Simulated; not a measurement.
The cost of calculations on BSiNH

BSiNH has 4 atoms, and is taken here as neutral and with spin multiplicity 4, which need not be its ground state. A run at the CCSD(T)/def2-QZVPP level (214 basis functions) took 52 s, on 4 threads of an Intel Xeon Platinum 8488C (Sapphire Rapids). Every run below took under a minute.

Neighbour distances: Si–N 1.78 Å, B–Si 2.06 Å, B–N 1.34 Å, B–H 1.18 Å. Single points, computed with an electronic-structure code.

Method    Basis                       Energy (hartree)  Correlation energy (hartree)  Dipole (D)  Wall time  Hardware                                                Notes
PBE       cc-pVDZ (51 functions)      −369.28219        –                             –           2.6 s      1 thread, Arm Neoverse V2                               unrestricted
r²SCAN    cc-pVDZ (51 functions)      −369.46553        –                             1.49        4.0 s      1 thread, Arm Neoverse V2                               unrestricted; also forces
HF        cc-pVDZ (51 functions)      −368.51834        –                             –           0.54 s     1 thread, Arm Neoverse V2                               unrestricted
B3LYP     cc-pVDZ (51 functions)      −369.54706        –                             –           1.7 s      1 thread, Arm Neoverse V2                               unrestricted
BHLYP     cc-pVDZ (51 functions)      −369.48121        –                             –           1.8 s      1 thread, Arm Neoverse V2                               unrestricted
HSE06     cc-pVDZ (51 functions)      −369.30155        –                             –           2.0 s      1 thread, Arm Neoverse V2                               unrestricted
B2PLYP    cc-pVDZ (51 functions)      −369.32228        –                             –           2.8 s      1 thread, Arm Neoverse V2                               7 frozen orbitals; unrestricted
MP2       cc-pVDZ (51 functions)      −368.80855        −0.29823                      –           1.8 s      1 thread, Arm Neoverse V2                               7 frozen orbitals; restricted open-shell
RPA@PBE   cc-pVDZ (51 functions)      −368.97978        −0.49139                      –           4.9 s      1 thread, Arm Neoverse V2                               7 frozen orbitals; unrestricted
CCSD(T)   cc-pVDZ (51 functions)      −368.84151        −0.32316                      –           9.5 s      1 thread, Arm Neoverse V2                               7 frozen orbitals; unrestricted; also forces
CCSD(T)   def2-TZVPP (118 functions)  −368.94380        −0.38934                      –           23 s       1 × NVIDIA H100 + 2 threads, AMD EPYC 7R13 (Zen 3)      7 frozen orbitals; unrestricted
CCSD(T)   def2-QZVPP (214 functions)  −368.97796        −0.41094                      –           52 s       4 threads, Intel Xeon Platinum 8488C (Sapphire Rapids)  7 frozen orbitals; unrestricted
CCSDT(Q)  cc-pVDZ (51 functions)      −368.84419        −0.32585                      –           56 s       1 thread, Arm Neoverse V2                               7 frozen orbitals; unrestricted

No ratio to PBE/cc-pVDZ is drawn for the higher levels, because of different hardware or settings or searches for a lower state. CCSDT(Q)/cc-pVDZ lies 2.68 millihartree below CCSD(T)/cc-pVDZ.

Another geometry was used too. Neighbour distances: Si–N 1.76 Å, B–Si 2.08 Å, B–N 1.36 Å, B–H 1.14 Å. The geometry need not be a minimum. Single points, computed with an electronic-structure code. Hardware for each run: 1 thread of an Arm Neoverse V2.

Method               Basis                   Energy (hartree)  Wall time  Notes
PBE                  cc-pVDZ (51 functions)  −369.27880        1.4 s      unrestricted
FIC-NEVPT4(SD)(9,7)  6-31G (33 functions)    −368.62968        2.2 s      frozen core; restricted open-shell

No ratio is drawn from the two times, since the runs differ in settings.

The CCSD(T)/def2-QZVPP run was launched with:
    dft run in.yaml --threads 4 --pin off --events-out ev --progress --plain --max-ram 9574MiB

Each time is the wall time of a single run on a shared host, where other jobs can slow it. Other jobs may have used the GPU too. The times of the program are those of a development build of December 2026. Unless noted, its times include a search for a lower state from other starts. Results belong to these settings; their convergence is not shown here.
